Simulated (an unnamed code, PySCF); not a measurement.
# C5H5Cl3 at 4 levels of theory: results, times and hardware

C5H5Cl3 (SMILES C=CC(=C)C(Cl)(Cl)Cl) has 13 atoms, and is taken here as neutral and with spin multiplicity 1. A run at the CCSD(T)/def2-SVP level (149 basis functions) finished in 40 s in the unnamed code, on 4 threads of an Arm Neoverse V1.

Neighbour distances: C–Cl 1.80 to 1.81 Å, C–C 1.34 to 1.53 Å, C–H 1.09 to 1.10 Å. Single points, computed with the unnamed code. Each one ran with 4 threads of an Arm Neoverse V1.

| Method | Basis | Energy (hartree) | Correlation energy (hartree) | Wall time | Notes |
| --- | --- | --- | --- | --- | --- |
| MP2 | def2-TZVPP (351 functions) | −1572.16561 | −1.38596 | 20 s | 20 frozen orbitals |
| CCSD(T) | def2-SVP (149 functions) | −1571.28174 | −1.19013 | 40 s | 20 frozen orbitals |

No cost ratio is given, since the runs differ in settings.

Another geometry was used too. Neighbour distances: C–Cl 1.78 to 1.79 Å, C–C 1.33 to 1.50 Å, C–H 1.07 to 1.08 Å. TDDFT calculation with polarisability, run with PySCF 2.14.0 (with in-house routines). Settings: def2-SVPD (221 functions); density fitting; PBE0 (8 singlets and 3 triplets). Result: lowest singlet excitation 5.34 eV, HOMO–LUMO gap 5.80 eV.

Neighbour distances: C–Cl 1.78 to 1.79 Å, C–C 1.33 to 1.50 Å, C–H 1.07 to 1.08 Å. Single point, computed with the unnamed code. Settings: def2-SVP (149 functions); no search from other starts. r²SCAN-D4 took 3.0 s on 4 threads of an Arm Neoverse V1. Result: energy −1573.30422 hartree.

The CCSD(T)/def2-SVP run was launched with `dft run input.yaml --threads 4 --pin off --max-ram 7830MiB --events-out events.jsonl --progress --plain --runs-dir runs`.

Times are wall-clock times, each measured once on a shared host, where other jobs can slow it. The times of the unnamed code are those of a development build of December 2026. Unless noted, its times include a search for a lower state from other starts. Results belong to these settings; their convergence is not shown here.
